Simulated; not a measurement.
# CH9GaSi at 12 levels of theory: results, times and hardware

CH9GaSi has 12 atoms, and is taken here as neutral and with spin multiplicity 1. A run at the CCSD(T)/def2-TZVPP level (247 basis functions) took 2.0 min, on 4 threads of an Arm Neoverse V1. Every run below took under five minutes.

Neighbour distances: Ga–Si 2.41 Å, Ga–H 1.57 Å, Si–H 1.49 Å, C–H 1.09 Å. No bond of normal length joins GaSiH5 and CH4, which come within 2.56 Å. Single points, run with an electronic-structure code. Hardware for each run: 4 threads of an Arm Neoverse V1.

| Method | Basis | Energy (hartree) | Correlation energy (hartree) | HOMO–LUMO gap (eV) | Wall time | Notes |
| --- | --- | --- | --- | --- | --- | --- |
| BLYP-D4 | def2-TZVPP (247 functions) | −2257.90373 | – | – | 1.8 s |  |
| PBE-D4 | def2-TZVPP (247 functions) | −2257.34992 | – | – | 1.9 s |  |
| B97M-V | def2-TZVPP (247 functions) | −2257.42780 | – | – | 9.0 s |  |
| r²SCAN-D4 | def2-TZVPP (247 functions) | −2257.79670 | – | – | 4.1 s |  |
| HF | STO-3G (41 functions) | −2229.08561 | – | – | 0.40 s |  |
| B3LYP-D4 | def2-TZVPP (247 functions) | −2257.96421 | – | – | 2.7 s |  |
| PBE0-D4 | def2-TZVPP (247 functions) | −2257.43446 | – | 5.95 | 3.0 s |  |
| ωB97M-V | def2-TZVPP (247 functions) | −2257.68190 | – | – | 9.0 s |  |
| PBE-QIDH | def2-TZVPP (247 functions) | −2257.00128 | – | – | 4.9 s | 15 frozen orbitals |
| MP2 | def2-QZVPP (486 functions) | −2256.18102 | −0.84020 | – | 22 s | 15 frozen orbitals |
| RPA@PBE | def2-TZVPP (247 functions) | −2256.26132 | −1.03056 | – | 4.5 s | 15 frozen orbitals |
| CCSD(T) | def2-TZVPP (247 functions) | −2255.93305 | −0.64417 | – | 2.0 min | 15 frozen orbitals |

With matching settings and hardware, PBE-QIDH/def2-TZVPP took about 2.6 times as long as PBE-D4/def2-TZVPP, RPA@PBE/def2-TZVPP about 2.3 times and CCSD(T)/def2-TZVPP about 63 times. No ratio to PBE-D4/def2-TZVPP is drawn for MP2/def2-QZVPP, since the runs differ in settings.

The CCSD(T)/def2-TZVPP run was launched with `dft run in.yaml --threads 4 --pin off --events-out ev --progress --plain --max-ram 9574MiB`.

Times are wall-clock times, each measured once on a host shared with other jobs, which makes it rough. The program was a development build of December 2026, and later builds may differ in speed. Unless noted, its times include a search for a lower state from other starts. The results hold for the settings shown, and need not be converged.
